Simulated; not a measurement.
# Timings for BeCl3: PBE, CCSD(T) and more

BeCl3 has 4 atoms, and is taken here with a charge of −1 and with spin multiplicity 3, which need not be its ground state. A run at the CCSD(T)/def2-TZVPPD level (175 basis functions) needed 4.6 min, on 4 threads of an Arm Neoverse V1, building on an earlier run. Every run below took under five minutes.

Neighbour distances: Be–Cl 1.94 to 2.16 Å. Single points, run with an electronic-structure code. Settings: unrestricted; no search from other starts. Each one ran with 4 threads of an Arm Neoverse V1.

| Method | Basis | Energy (hartree) | Correlation energy (hartree) | Wall time | Notes |
| --- | --- | --- | --- | --- | --- |
| LDA | def2-TZVPD (160 functions) | −1390.84322 | – | 1.1 s | started from an earlier run |
| PBE-D4 | def2-TZVPD (160 functions) | −1394.92112 | – | 2.2 s | started from an earlier run |
| r²SCAN-D4 | def2-TZVPD (160 functions) | −1395.41204 | – | 5.5 s | started from an earlier run |
| HF | STO-3G (32 functions) | −1378.21527 | – | 0.10 s |  |
| PBE0-D4 | def2-TZVPD (160 functions) | −1395.03030 | – | 4.7 s | started from an earlier run |
| r²SCANh-D4 | def2-TZVPD (160 functions) | −1395.40650 | – | 6.5 s | started from an earlier run |
| ωB97M-V | def2-TZVPD (160 functions) | −1395.42295 | – | 11 s | started from an earlier run |
| PBE-QIDH | def2-TZVPD (160 functions) | −1394.77136 | – | 6.5 s | 15 frozen orbitals; started from an earlier run |
| MP2 | def2-TZVPD (160 functions) | −1393.91183 | −0.63475 | 2.1 s | 15 frozen orbitals; started from an earlier run |
| RPA@PBE | def2-TZVPD (160 functions) | −1394.31261 | −1.08109 | 3.4 s | 15 frozen orbitals; started from an earlier run |
| CCSD(T) | def2-TZVPPD (175 functions) | −1394.00497 | −0.72781 | 4.6 min | 15 frozen orbitals; started from an earlier run |

No ratio to PBE-D4/def2-TZVPD is drawn for the higher levels, because of different settings or a start from an earlier run. The highest filled level lies above zero in at least one run, where the extra charge is then held only by the finite basis.

The CCSD(T)/def2-TZVPPD run was launched with `dft run in.yaml --threads 4 --pin off --events-out ev --progress --plain --max-ram 3916MiB`.

Times are wall-clock times, each measured once on a shared host, where other jobs can slow it. The program was a development build of December 2026, and later builds may differ in speed. The results hold for the settings shown, and need not be converged.
